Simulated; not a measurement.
# InSiNHCl at 2 levels of theory: results, times and hardware

InSiNHCl has 5 atoms, and is taken here as neutral and with spin multiplicity 1. A run at the r²SCAN-D4/def2-SVP level (81 basis functions) took 1.6 s, on 2 threads of an Arm Neoverse V2. Every run below took under ten seconds.

Neighbour distances include: In–Cl 2.75 Å, In–Si 3.14 Å, In–N 2.48 Å, Si–Cl 2.33 Å. Single points, computed with an electronic-structure code. Each run used 2 threads of an Arm Neoverse V2.

| Method | Basis | Energy (hartree) | HOMO–LUMO gap (eV) | Wall time | Notes |
| --- | --- | --- | --- | --- | --- |
| r²SCAN-D4 | def2-SVP (81 functions) | −994.89953 | 3.45 | 1.6 s | no search from other starts; core potential |
| HF | STO-3G (51 functions) | −6477.31288 | – | 0.46 s |  |

No ratio is drawn from the two times, since the runs differ in settings.

The r²SCAN-D4/def2-SVP run was launched with `dft run input.yaml --threads 2 --pin off --max-ram 4350MiB --events-out events.jsonl --progress --plain --runs-dir runs`.

Times are wall-clock times, each measured once on a host shared with other jobs, which makes it rough. The program was a development build of December 2026, and later builds may differ in speed. Unless noted, its times include a search for a lower state from other starts. Results belong to these settings; their convergence is not shown here.
